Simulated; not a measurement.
# C2H6BrGa at 10 levels of theory: results, times and hardware

C2H6BrGa has 10 atoms, and is taken here as neutral and with spin multiplicity 1. A run at the CCSD(T)/def2-TZVP level (194 basis functions) took 67 s, on 4 threads of an Arm Neoverse V2, building on an earlier run. Every run below took under five minutes.

Neighbour distances: Ga–Br 2.32 Å, Ga–C 1.96 Å, C–H 1.10 Å. Single points, run with an electronic-structure code. Settings: no search from other starts. Hardware for each run: 4 threads of an Arm Neoverse V2.

| Method | Basis | Energy (hartree) | Correlation energy (hartree) | HOMO–LUMO gap (eV) | Wall time | Notes |
| --- | --- | --- | --- | --- | --- | --- |
| LDA | def2-TZVP (194 functions) | −4571.57377 | – | 4.48 | 0.90 s | started from an earlier run |
| PBE-D4 | def2-TZVP (194 functions) | −4578.14317 | – | 4.60 | 1.4 s | started from an earlier run |
| r²SCAN-D4 | def2-TZVP (194 functions) | −4578.85998 | – | 5.15 | 3.2 s | started from an earlier run |
| HF | STO-3G (52 functions) | −4523.93213 | – | 12.15 | 0.20 s |  |
| PBE0-D4 | def2-TZVP (194 functions) | −4578.28950 | – | 6.63 | 2.4 s | started from an earlier run |
| ωB97M-V | def2-TZVP (194 functions) | −4578.63197 | – | 10.50 | 7.0 s | started from an earlier run |
| ωB97X-V | def2-TZVP (194 functions) | −4578.49931 | – | 10.86 | 6.5 s | started from an earlier run |
| B2PLYP | def2-TZVP (194 functions) | −4578.10228 | – | – | 3.8 s | 20 frozen orbitals; started from an earlier run |
| RPA@PBE | def2-TZVP (194 functions) | −4576.26978 | −1.33343 | – | 2.9 s | 20 frozen orbitals; started from an earlier run |
| CCSD(T) | def2-TZVP (194 functions) | −4575.90505 | −0.90738 | – | 67 s | 20 frozen orbitals; started from an earlier run |

No ratio to PBE-D4/def2-TZVP is drawn for the higher levels, because of a start from an earlier run.

The CCSD(T)/def2-TZVP run was launched with `dft run in.yaml --threads 4 --pin off --events-out ev --progress --plain --max-ram 3916MiB`.

Each time is the wall time of a single run on a host shared with other jobs, which makes it rough. The times of the program are those of a development build of December 2026. Results belong to these settings; their convergence is not shown here.
